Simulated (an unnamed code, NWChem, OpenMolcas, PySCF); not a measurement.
# How long does CCSD(T) take for SiSe?

SiSe (SMILES [Si][Se]) has 2 atoms, and is taken here as neutral and with spin multiplicity 1. A run at the CCSD(T)/def2-QZVPP level (159 basis functions) took 8.5 s in the unnamed code, on 2 threads of an AMD EPYC 7R13 (Zen 3).

Neighbour distances: Si–Se 2.06 Å. Single points, computed with the unnamed code.

| Method | Basis | Energy (hartree) | Correlation energy (hartree) | HOMO–LUMO gap (eV) | Dipole (D) | Wall time | Hardware | Notes |
| --- | --- | --- | --- | --- | --- | --- | --- | --- |
| LDA | def2-TZVPP (90 functions) | −2686.49563 | – | 3.50 | – | 0.60 s | 2 threads, AMD EPYC 7R13 (Zen 3) |  |
| revPBE-D4 | def2-TZVPP (90 functions) | −2690.81441 | – | 3.54 | – | 0.71 s | 2 threads, AMD EPYC 7R13 (Zen 3) |  |
| B97M-V | def2-TZVPP (90 functions) | −2690.55009 | – | 4.00 | – | 2.4 s | 2 threads, AMD EPYC 7R13 (Zen 3) |  |
| r²SCAN-D4 | def2-TZVPP (90 functions) | −2691.02464 | – | 3.84 | 1.28 | 1.5 s | 2 threads, AMD EPYC 7R13 (Zen 3) | also forces |
| HF | aug-cc-pVTZ (109 functions) | −2688.84765 | – | 10.25 | – | 3.6 s | 1 thread, Arm Neoverse V1 |  |
| CAM-B3LYP-D4 | def2-TZVPP (90 functions) | −2691.19146 | – | 7.60 | – | 1.0 s | 2 threads, AMD EPYC 7R13 (Zen 3) |  |
| HSE06-D4 | def2-TZVPP (90 functions) | −2690.65608 | – | 4.58 | – | 1.1 s | 2 threads, AMD EPYC 7R13 (Zen 3) |  |
| PBE0-D4 | def2-TZVPP (90 functions) | −2690.65908 | – | 5.35 | – | 0.91 s | 2 threads, AMD EPYC 7R13 (Zen 3) |  |
| B2PLYP | def2-TZVPP (90 functions) | −2690.57149 | – | – | – | 1.6 s | 2 threads, AMD EPYC 7R13 (Zen 3) | 14 frozen orbitals |
| MP2 | aug-cc-pVTZ (109 functions) | −2689.15945 | −0.31180 | – | – | 4.5 s | 1 thread, Arm Neoverse V1 | 14 frozen orbitals |
| RPA@PBE | def2-TZVPP (90 functions) | −2689.32874 | −0.56027 | – | – | 1.1 s | 2 threads, AMD EPYC 7R13 (Zen 3) | 14 frozen orbitals |
| CCSD(T) | def2-TZVPP (90 functions) | −2689.18529 | −0.38697 | – | – | 2.3 s | 2 threads, AMD EPYC 7R13 (Zen 3) | 14 frozen orbitals |
| CCSD(T) | def2-QZVPP (159 functions) | −2689.53108 | −0.67763 | – | – | 8.5 s | 2 threads, AMD EPYC 7R13 (Zen 3) | 14 frozen orbitals |
| CCSDT | STO-3G (27 functions) | −2659.23824 | −0.09022 | – | – | 0.60 s | 1 thread, Arm Neoverse V1 | 14 frozen orbitals |
| CCSDT(Q) | STO-3G (27 functions) | −2659.23774 | −0.08972 | – | – | 0.83 s | 1 thread, Arm Neoverse V1 | 14 frozen orbitals |
| CCSDTQ | STO-3G (27 functions) | −2659.23787 | −0.08985 | – | – | 20 s | 1 thread, Arm Neoverse V1 | 14 frozen orbitals |
| full CI | STO-3G (27 functions) | −2659.23764 | – | – | – | 0.74 s | 1 thread, Arm Neoverse V1 | 14 frozen orbitals |

No ratio to LDA/def2-TZVPP is drawn for the higher levels, because of different hardware or settings or a very short run.

The geometry is the same as above. Single points, run with PySCF 2.14.0.

| Method | Basis | Energy (hartree) | Correlation energy (hartree) | HOMO–LUMO gap (eV) | Dipole (D) | Notes |
| --- | --- | --- | --- | --- | --- | --- |
| PBE | STO-6G (27 functions) | −2676.92680 | – | 4.23 | 2.23 |  |
| r²SCAN | STO-6G (27 functions) | −2677.57342 | – | 4.57 | 2.43 |  |
| PBE0 | STO-6G (27 functions) | −2677.14791 | – | 6.23 | 2.57 |  |
| B2PLYP | STO-6G (27 functions) | −2677.01470 | – | – | – | 14 frozen orbitals |
| MP2 | STO-6G (27 functions) | −2675.63658 | −0.07535 | – | – | 14 frozen orbitals |
| CISD | STO-6G (27 functions) | −2675.63985 | −0.07862 | – | – | 14 frozen orbitals |
| G₀W₀@BP86 | cc-pVDZ (45 functions) | – | – | 9.47 | – |  |
| CCSD(T) | STO-6G (27 functions) | −2675.65038 | −0.08915 | – | – | 14 frozen orbitals |
| CCSDT | STO-6G (27 functions) | −2675.65144 | −0.09021 | – | – | 14 frozen orbitals |

The GW gap is that between quasiparticle levels. CCSDT/STO-6G lies 1.06 millihartree below CCSD(T)/STO-6G.

The geometry is the same as above. Single points, computed with OpenMolcas 26.06. Settings: aug-cc-pVTZ (109 functions). Hardware for each run: 1 thread of an Arm Neoverse V1.

| Method | Energy (hartree) | Correlation energy (hartree) | HOMO–LUMO gap (eV) | Dipole (D) | Notes |
| --- | --- | --- | --- | --- | --- |
| PBE | −2690.60812 | – | 3.53 | 1.15 | also forces |
| r²SCAN | −2691.07204 | – | 3.84 | 1.22 | also forces |
| HF | −2688.84765 | – | 10.25 | 2.02 | also forces |
| B3LYP | −2691.16784 | – | 4.97 | 1.43 | also forces |
| B2PLYP | −2690.60689 | – | – | – | 14 frozen orbitals |
| MP2 | −2689.15945 | −0.31180 | – | – | 14 frozen orbitals |
| CCSD(T) | −2689.19342 | −0.34577 | – | – | 14 frozen orbitals; Cholesky decomposition |

The geometry is the same as above. Single points, run with NWChem 7.3.0. Settings: aug-cc-pVTZ (109 functions).

| Method | Energy (hartree) | Correlation energy (hartree) | HOMO–LUMO gap (eV) | Dipole (D) | Notes |
| --- | --- | --- | --- | --- | --- |
| PBE | −2690.60812 | – | 3.53 | 1.15 | also forces |
| HF | −2688.84765 | – | 10.25 | 2.02 | also forces |
| B3LYP | −2691.16784 | – | 4.97 | 1.43 | also forces |
| CCSD(T) | −2689.19342 | −0.34577 | – | – | 14 frozen orbitals |

With matching settings and hardware, B3LYP took about as long as PBE. No ratio to PBE is drawn for CCSD(T), since the runs differ in settings.

The CCSD(T)/def2-QZVPP run was launched with `dft run in.yaml --threads 2 --pin off --events-out ev --progress --plain --max-ram 32768MiB --backend cpu`.

Times are wall-clock times, each measured once on a host shared with other jobs, which makes it rough. The unnamed code was a development build of December 2026, and later builds may differ in speed. Unless noted, its times include a search for a lower state from other starts. The results hold for the settings shown, and need not be converged.
